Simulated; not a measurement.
The cost of calculations on Si8H20O26

Si8H20O26 has 54 atoms, and is taken here as neutral and with spin multiplicity 1. A run at the PBE0/6-31G* level (548 basis functions) took 14 s, on one NVIDIA H100 GPU and 2 threads of an AMD EPYC 7R13 (Zen 3). Every run below took under a minute.

Neighbour distances: Si–O 1.62 to 2.04 Å, O–H 0.97 to 1.01 Å. No bond of normal length joins Si7H16O22 and SiH4O4, which come within 1.76 Å. Single points, run with an electronic-structure code. Hardware for each run: one NVIDIA H100 GPU and 2 threads of an AMD EPYC 7R13 (Zen 3).

Method      Basis                     Energy (hartree)  HOMO–LUMO gap (eV)  Dipole (D)  Wall time  Notes
BLYP-D4     def2-SVP (608 functions)  −4283.02187       5.63                –           7.0 s      no search from other starts; density fitting; started from an earlier run
PBE-D4      def2-SVP (608 functions)  −4280.07083       5.74                –           4.7 s      no search from other starts; density fitting; started from an earlier run
r²SCAN-D4   def2-SVP (608 functions)  −4282.14863       6.71                4.33        8.5 s      no search from other starts; density fitting; started from an earlier run; also forces
HF          STO-3G (222 functions)    −4217.26658       16.98               –           3.4 s      no search from other starts
PBE0        6-31G* (548 functions)    −4282.19390       –                   4.50        14 s       density fitting; also forces
r²SCANh-D4  def2-SVP (608 functions)  −4282.01748       7.67                –           7.5 s      no search from other starts; density fitting; started from an earlier run

No ratio to PBE-D4/def2-SVP is drawn for r²SCAN-D4/def2-SVP, PBE0/6-31G* or r²SCANh-D4/def2-SVP, because of different settings or a start from an earlier run.

The PBE0/6-31G* run was launched with:
    dft run in.yaml --threads 2 --pin off --events-out ev --progress --plain --max-ram 22528MiB --backend cuda --devices 0, --max-vram 18GiB

Times are wall-clock times, each measured once on a shared host, where other jobs can slow it. Other jobs may have used the GPU too. The program was a development build of December 2026, and later builds may differ in speed. Unless noted, its times include a search for a lower state from other starts. The results hold for the settings shown, and need not be converged.
